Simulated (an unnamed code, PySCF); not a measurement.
# The cost of calculations on C2H11B3NP

C2H11B3NP (SMILES BNBPB(C)C) has 18 atoms, and is taken here as neutral and with spin multiplicity 1. A run at the CCSD(T)/def2-SVP level (157 basis functions) took 10 s in the unnamed code, on 4 threads of an Intel Xeon 6975P-C (Granite Rapids).

Neighbour distances include: B–P 1.88 Å, B–N 1.42 to 1.43 Å, B–C 1.57 Å, P–H 1.42 Å. Single points, computed with the unnamed code. Each one ran with 4 threads of an Intel Xeon 6975P-C (Granite Rapids).

| Method | Basis | Energy (hartree) | Correlation energy (hartree) | Wall time | Notes |
| --- | --- | --- | --- | --- | --- |
| MP2 | def2-TZVPP (382 functions) | −552.57626 | −1.01781 | 6.6 s | 11 frozen orbitals |
| CCSD(T) | def2-SVP (157 functions) | −552.15835 | −0.94497 | 10 s | 11 frozen orbitals |

No ratio is drawn from the two times, since the runs differ in settings.

Another geometry was used too. Neighbour distances include: B–P 1.85 to 1.86 Å, B–N 1.40 to 1.42 Å, B–C 1.58 to 1.59 Å, P–H 1.38 Å. NMR calculation with field gradients and fields on a grid, run with PySCF 2.14.0 (with in-house routines). Settings: pcSseg-1 (181 functions); density fitting; PBE0. Result: mean C shielding 170.5 ppm, mean H shielding 28.49 ppm, HOMO–LUMO gap 5.88 eV.

Another geometry was used too. Neighbour distances include: B–P 1.85 Å, B–N 1.40 to 1.42 Å, B–C 1.58 Å, P–H 1.39 Å. Single point, computed with the unnamed code. Settings: def2-SVP (157 functions); no search from other starts. r²SCAN-D4 took 1.2 s on 4 threads of an Intel Xeon 6975P-C (Granite Rapids). Result: energy −553.14181 hartree.

The CCSD(T)/def2-SVP run was launched with `dft run input.yaml --threads 4 --pin off --max-ram 7830MiB --events-out events.jsonl --progress --plain --runs-dir runs`.

Each time is the wall time of a single run on a shared host, where other jobs can slow it. The unnamed code was a development build of December 2026, and later builds may differ in speed. Unless noted, its times include a search for a lower state from other starts. Results belong to these settings; their convergence is not shown here.
